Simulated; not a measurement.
The cost of calculations on Cs2NaC6N9

The system is a periodic cell of composition Cs2NaC6N9. A run at the r²SCAN level (36 atoms, 5×5×2 k mesh) took 96 s, on 1 thread of an Intel Xeon 6975P-C (Granite Rapids). Every run below took under five minutes.

Cell: 36 atoms, space group P6_3/m, edges of 7.240, 7.240 and 14.850 Å, angles of 90°, 90° and 120°, 18.73 Å³ per atom. Single points with forces, stress, populations and field gradients, computed with an electronic-structure code. Settings: a 5×5×2 k mesh; no spin polarisation. Each run used 1 thread of an Intel Xeon 6975P-C (Granite Rapids).

Method  Basis        Gap (eV)  Pressure (GPa)  Largest force (eV/Å)  Wall time  Notes
PBE     PAW, 420 eV  4.39      −0.2            0.305                 46 s
r²SCAN  PAW, 500 eV  4.81      −2.6            1.126                 96 s       also fields on a grid

No cost ratio is given, since the runs differ in settings.

The r²SCAN run was launched with:
    dft run input.yaml --threads 1 --pin off --max-ram 2560MiB --backend cpu --events-out ev --progress --plain --runs-dir out

Each time is the wall time of a single run on a shared host, where other jobs can slow it. The program was a development build of December 2026, and later builds may differ in speed. Gaps are read on the k mesh, which can miss the band edges. Results belong to these settings; their convergence is not shown here.
